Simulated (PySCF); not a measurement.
# How long does B3LYP take for C4H8BF?

C4H8BF (SMILES CB(C)C=CF) has 14 atoms, and is taken here as neutral and with spin multiplicity 1. An NMR calculation at the B3LYP/pcSseg-1 level (142 basis functions) finished in 21 s in PySCF, on 1 thread of an Arm Neoverse N1. Every run below took under a minute.

Neighbour distances: C–F 1.33 Å, C–C 1.34 Å, B–C 1.56 to 1.58 Å, C–H 1.10 to 1.11 Å. NMR calculations, computed with PySCF 2.14.0 (with in-house routines). Settings: pcSseg-1 (142 functions); density fitting.
- B97-D: 28 s on 1 thread of an Arm Neoverse N1; mean C shielding 101.0 ppm, mean H shielding 29.06 ppm, HOMO–LUMO gap 4.49 eV
- PBE: 28 s on 1 thread of an Arm Neoverse N1; mean C shielding 98.6 ppm, mean H shielding 28.78 ppm, HOMO–LUMO gap 4.40 eV
- B3LYP: 21 s on 1 thread of an Arm Neoverse N1; mean C shielding 97.6 ppm, mean H shielding 29.04 ppm, HOMO–LUMO gap 6.08 eV
- PBE0: 10 s on 1 thread of an Intel Xeon Platinum 8488C (Sapphire Rapids); mean C shielding 103.1 ppm, mean H shielding 28.88 ppm, HOMO–LUMO gap 6.52 eV

On like hardware and at like settings, B3LYP took about 0.75 times as long as PBE. A ratio under one can come from fewer iterations or a quieter host. No ratio to PBE is drawn for PBE0, since the runs differ in hardware.

Each time is the wall time of a single run on a shared host, where other jobs can slow it. Results belong to these settings; their convergence is not shown here.
